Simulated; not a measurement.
# Timings for C2H8AlNO: PBE and CAM-B3LYP

C2H8AlNO (SMILES NCO[CH2][AlH2]) has 13 atoms, and is taken here as neutral and with spin multiplicity 1. A geometry optimisation at the CAM-B3LYP/def2-SVP level (114 basis functions) finished in 61 s, on 2 threads of an AMD EPYC 7R13 (Zen 3).

Neighbour distances at the start include: Al–C 2.00 Å, C–O 1.43 to 1.46 Å, C–N 1.42 Å, Al–H 1.60 to 1.66 Å. Geometry optimisations, computed with an electronic-structure code. Settings: def2-SVP (114 functions).
- PBE-D4: 39 s on 4 threads of a virtual AMD Turin; energy −452.77314 hartree, dipole 2.51 D
- CAM-B3LYP: 61 s on 2 threads of an AMD EPYC 7R13 (Zen 3); energy −453.06620 hartree, dipole 4.44 D

No cost ratio is given, since the runs differ in hardware and settings.

The CAM-B3LYP run was launched with `dft run input.yaml --threads 2 --pin off --max-ram 3072MiB --backend cpu --events-out ev --progress --plain --runs-dir out`.

Each time is the wall time of a single run on a shared host, where other jobs can slow it. The program was a development build of December 2026, and later builds may differ in speed. Unless noted, its times include a search for a lower state from other starts. Results belong to these settings; their convergence is not shown here.
